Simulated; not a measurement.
# What r²SCAN and CCSD(T) cost for C6H5NOS

C6H5NOS (SMILES O=Cc1ncccc1S) has 14 atoms, and is taken here as neutral and with spin multiplicity 1. A run at the CCSD(T)/def2-SVP level (155 basis functions) finished in 2.2 min, on 2 threads of an Intel Xeon at 2.5 GHz (Skylake/Cascade Lake). Every run below took under five minutes.

Neighbour distances include: C–S 1.75 Å, C–O 1.23 Å, C–N 1.33 to 1.36 Å, C–C 1.39 to 1.48 Å. Single points, run with an electronic-structure code. Hardware for each run: 2 threads of an Intel Xeon at 2.5 GHz (Skylake/Cascade Lake).
- PBE0 (def2-SVPD, 230 functions; also forces): 25 s; energy −758.88686 hartree, HOMO–LUMO gap 4.31 eV, dipole 3.24 D
- MP2 (def2-TZVPP, 360 functions; 13 frozen orbitals): 64 s; energy −758.62459 hartree, correlation energy −1.54558 hartree
- CCSD(T) (def2-SVP, 155 functions; 13 frozen orbitals): 2.2 min; energy −757.88782 hartree, correlation energy −1.35067 hartree

No ratio to PBE0/def2-SVPD is drawn for MP2/def2-TZVPP or CCSD(T)/def2-SVP, since the runs differ in settings.

Another geometry was used too. Neighbour distances include: C–S 1.74 Å, C–O 1.22 Å, C–N 1.31 to 1.34 Å, C–C 1.37 to 1.46 Å. Single point, run with an electronic-structure code. Settings: def2-SVP (155 functions); no search from other starts. r²SCAN-D4 took 2.4 s on 2 threads of an Intel Xeon 6975P-C (Granite Rapids). Result: energy −759.19170 hartree, HOMO–LUMO gap 2.96 eV.

The CCSD(T)/def2-SVP run was launched with `dft run input.yaml --threads 2 --pin off --max-ram 5220MiB --events-out events.jsonl --progress --plain --runs-dir runs`.

Each time is the wall time of a single run on a host shared with other jobs, which makes it rough. The times of the program are those of a development build of December 2026. Unless noted, its times include a search for a lower state from other starts. The results hold for the settings shown, and need not be converged.
